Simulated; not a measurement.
# How long does HSE06 take for Ge31Si31?

The system is a supercell of composition Ge31Si31 with a charge of +1 per cell. A run at the HSE06 level (62 atoms, 1×1×1 shifted k mesh) took 80 s, on one NVIDIA H100 GPU and 4 threads of an AMD EPYC 7R13 (Zen 3).

Cell: 62 atoms, edges of 11.079 Å, angles of 90°, 21.94 Å³ per atom. Single point with forces, populations and analysis of states, computed with an electronic-structure code. Settings: plane waves to 420 eV with PAW; a 1×1×1 shifted k mesh; spin-polarised; symmetry off. HSE06 took 80 s on one NVIDIA H100 GPU and 4 threads of an AMD EPYC 7R13 (Zen 3). Result: largest force 0.239 eV/Å.

At one k point in this cell, the results of HSE06 may be off.

Starting cell: 62 atoms, edges of 11.079 Å, angles of 90°, 21.94 Å³ per atom. Its atoms' positions may differ from those above. Relaxation of the atoms, computed with an electronic-structure code. Further output: populations. Settings: plane waves to 420 eV with PAW; a 1×1×1 shifted k mesh; spin-polarised; symmetry off. PBEsol took 19 s on one NVIDIA H100 GPU and 4 threads of an AMD EPYC 7R13 (Zen 3). Result: gap 0.22 eV, net moment 1.00 μB.

The HSE06 run was launched with `dft run in.yaml --threads 4 --pin off --max-ram 42750MiB --runs-dir r --events-out ev --progress --plain --backend cuda --devices 0, --max-vram 37GiB`.

Times are wall-clock times, each measured once on a shared host, where other jobs can slow it. Other jobs may have used the GPU too. The program was a development build of December 2026, and later builds may differ in speed. With spin, its times can include a search for a lower state. Gaps lie between the cell's highest filled and lowest empty level on the k mesh. Results belong to these settings; their convergence is not shown here.
